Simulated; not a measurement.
# B12 at 3 levels of theory: results, times and hardware

B12 has 12 atoms, and is taken here with a charge of +1 and with spin multiplicity 2. A run at the PBE0-D4/def2-TZVP level (372 basis functions) took 82 s, on 4 threads of an Intel Xeon at 2.8 GHz, building on an earlier run. Every run below took under five minutes.

Neighbour distances: B–B 1.55 to 1.94 Å. Single points, computed with an electronic-structure code. Settings: def2-TZVP (372 functions); unrestricted; no search from other starts; started from an earlier run. Each one ran with 4 threads of an Intel Xeon at 2.8 GHz.
- PBE-D4 (also forces): 16 s; energy −297.27698 hartree
- r²SCAN-D4: 69 s; energy −297.52852 hartree
- PBE0-D4: 82 s; energy −297.31501 hartree

No ratio to PBE-D4 is drawn for r²SCAN-D4 or PBE0-D4, since the runs differ in settings.

The PBE0-D4 run was launched with `dft run in.yaml --threads 4 --pin off --events-out ev --progress --plain --max-ram 6963MiB`.

Each time is the wall time of a single run on a shared host, where other jobs can slow it. The times of the program are those of a development build of December 2026. The results hold for the settings shown, and need not be converged.
